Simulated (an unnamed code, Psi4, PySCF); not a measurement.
CH3Br at 23 levels of theory: results, times and hardware

CH3Br (SMILES CBr) has 5 atoms, and is taken here as neutral and with spin multiplicity 1. A run at the CCSD(T)/cc-pVTZ level (115 basis functions) finished in 39 s in the unnamed code, on 1 thread of an Arm Neoverse V1. Every run below took under ten minutes.

Neighbour distances: C–Br 1.93 Å, C–H 1.09 Å. Single points, run with the unnamed code. Each one ran with 1 thread of an Arm Neoverse V1.

Method           Basis                    Energy (hartree)  Correlation energy (hartree)  HOMO–LUMO gap (eV)  Wall time  Notes
PBE              STO-3G (26 functions)    −2584.93725       –                             –                   1.2 s
SVWN5            STO-3G (26 functions)    −2581.28083       –                             –                   0.81 s
r²SCAN           STO-3G (26 functions)    −2585.50353       –                             –                   3.3 s
HF               STO-3G (26 functions)    −2583.81283       –                             18.19               0.16 s
B3LYP            STO-3G (26 functions)    −2585.42734       –                             –                   1.3 s
PBE0             STO-3G (26 functions)    −2585.17472       –                             –                   1.2 s
ωB97M-V          STO-3G (26 functions)    −2585.52357       –                             –                   16 s
B2PLYP           STO-3G (26 functions)    −2585.03447       –                             –                   1.7 s      10 frozen orbitals
MP2              STO-3G (26 functions)    −2583.87723       −0.06440                      –                   0.18 s     10 frozen orbitals
RPA@PBE          STO-3G (26 functions)    −2583.94419       −0.13538                      –                   1.6 s      10 frozen orbitals
SC-NEVPT2(10,8)  pcseg-1 (56 functions)   −2611.94845       –                             –                   11 s
CCSD(T)          STO-3G (26 functions)    −2583.89977       −0.08694                      –                   0.26 s     10 frozen orbitals
CCSD(T)          cc-pVTZ (115 functions)  −2612.54097       −0.44878                      –                   39 s       10 frozen orbitals
CCSDT            STO-3G (26 functions)    −2583.89987       −0.08704                      –                   0.50 s     10 frozen orbitals
CCSDT(Q)         STO-3G (26 functions)    −2583.89994       −0.08711                      –                   0.60 s     10 frozen orbitals
CCSDTQ           STO-3G (26 functions)    −2583.89995       −0.08712                      –                   17 s       10 frozen orbitals
full CI          STO-3G (26 functions)    −2583.89995       –                             –                   9.6 s      10 frozen orbitals

At the same numerical settings on the same kind of machine, B2PLYP/STO-3G took about 1.4 times as long as PBE/STO-3G, RPA@PBE/STO-3G about 1.4 times and full CI/STO-3G about 8.1 times. No ratio to PBE/STO-3G is drawn for some of the others, because of different settings or a very short run. CCSDTQ/STO-3G lies 0.18 millihartree below CCSD(T)/STO-3G.

The geometry is the same as above. Single points, run with PySCF 2.14.0. Each one ran with 1 thread of an Intel Xeon at 2.7 GHz.

Method     Basis                     Energy (hartree)  Correlation energy (hartree)  HOMO–LUMO gap (eV)  Dipole (D)  Notes
PBE        cc-pVTZ (115 functions)   −2613.68010       –                             5.64                1.82
r²SCAN     cc-pVTZ (115 functions)   −2614.08399       –                             6.26                1.94
B3LYP      cc-pVTZ (115 functions)   −2614.16084       –                             7.39                1.88
B2PLYP     cc-pVTZ (115 functions)   −2613.68888       –                             –                   –           10 frozen orbitals
G₀W₀@BLYP  def2-TZVP (97 functions)  –                 –                             12.23               –
CCSD(T)    cc-pVTZ (115 functions)   −2612.54097       −0.44878                      –                   –           10 frozen orbitals

The GW gap is that between quasiparticle levels.

Neighbour distances at the start: C–Br 1.93 Å, C–H 1.09 Å. Geometry optimisations, computed with the unnamed code.

Method     Basis                       Energy (hartree)  Correlation energy (hartree)  Dipole (D)  Wall time  Hardware                                                 Notes
PBE-D4     def2-TZVPP (121 functions)  −2613.63742       –                             1.85        8.7 s      2 threads, Arm Neoverse V1
r²SCAN-D4  def2-TZVPP (121 functions)  −2614.03929       –                             1.97        11 s       2 threads, Arm Neoverse V1
B3LYP-D4   def2-TZVPP (121 functions)  −2614.11879       –                             1.93        8.1 s      2 threads, Arm Neoverse V1
B2PLYP     def2-TZVPP (121 functions)  −2613.65840       –                             –           23 s       2 threads, Arm Neoverse V1                               10 frozen orbitals
MP2        def2-TZVPP (121 functions)  −2612.50615       −0.45961                      –           13 s       2 threads, Arm Neoverse V1                               10 frozen orbitals
CCSD(T)    cc-pV(T+d)Z                 −2612.54100       −0.44875                      –           6.2 min    4 threads, Intel Xeon at 2.5 GHz (Skylake/Cascade Lake)  10 frozen orbitals

No ratio to PBE-D4/def2-TZVPP is drawn for the higher levels, because of different hardware or settings or possibly different numbers of steps.

Neighbour distances: C–Br 1.93 Å, C–H 1.09 Å. Single points, computed with Psi4 1.11.

Method      Basis                    Energy (hartree)  Correlation energy (hartree)  HOMO–LUMO gap (eV)  Dipole (D)  Hardware                                             Notes
BLYP        cc-pVTZ (115 functions)  −2614.12752       –                             5.55                1.81        1 thread, Intel Xeon Platinum 8259CL (Cascade Lake)
r²SCAN      cc-pVTZ (115 functions)  −2614.08411       –                             6.26                1.94        1 thread, Intel Xeon 6975P-C (Granite Rapids)
HF          cc-pVTZ (115 functions)  −2612.09219       –                             14.15               2.13        1 thread, Intel Xeon Platinum 8259CL (Cascade Lake)
B3LYP       cc-pVTZ (115 functions)  −2614.16084       –                             7.39                1.88        1 thread, Intel Xeon Platinum 8259CL (Cascade Lake)
DSD-PBEP86  cc-pVTZ (115 functions)  −2613.17958       –                             –                   –           1 thread, AMD EPYC 7571                              10 frozen orbitals; density fitting for correlation
MP2         cc-pVTZ (115 functions)  −2612.50119       −0.40900                      –                   –           1 thread, Intel Xeon Platinum 8259CL (Cascade Lake)  10 frozen orbitals
MP3         cc-pVTZ (115 functions)  −2612.52278       −0.43059                      –                   –           1 thread, AMD EPYC 7571                              10 frozen orbitals
CCSD(T)     6-311G* (71 functions)   −2660.70039       −0.44314                      –                   –           1 thread, AMD EPYC 7B13 (Zen 3)                      10 frozen orbitals; ZORA

No ratio to BLYP/cc-pVTZ is drawn for the higher levels, because of different hardware or settings or possibly different loads on the hosts.

The CCSD(T)/cc-pVTZ (unnamed code) run was launched with:
    dft run input.yaml --threads 1 --pin off --max-ram 3480MiB --events-out events.jsonl --progress --plain --runs-dir runs

Times are wall-clock times, each measured once on a shared host, where other jobs can slow it. The times of the unnamed code are those of a development build of December 2026. Unless noted, its times include a search for a lower state from other starts. The results hold for the settings shown, and need not be converged.
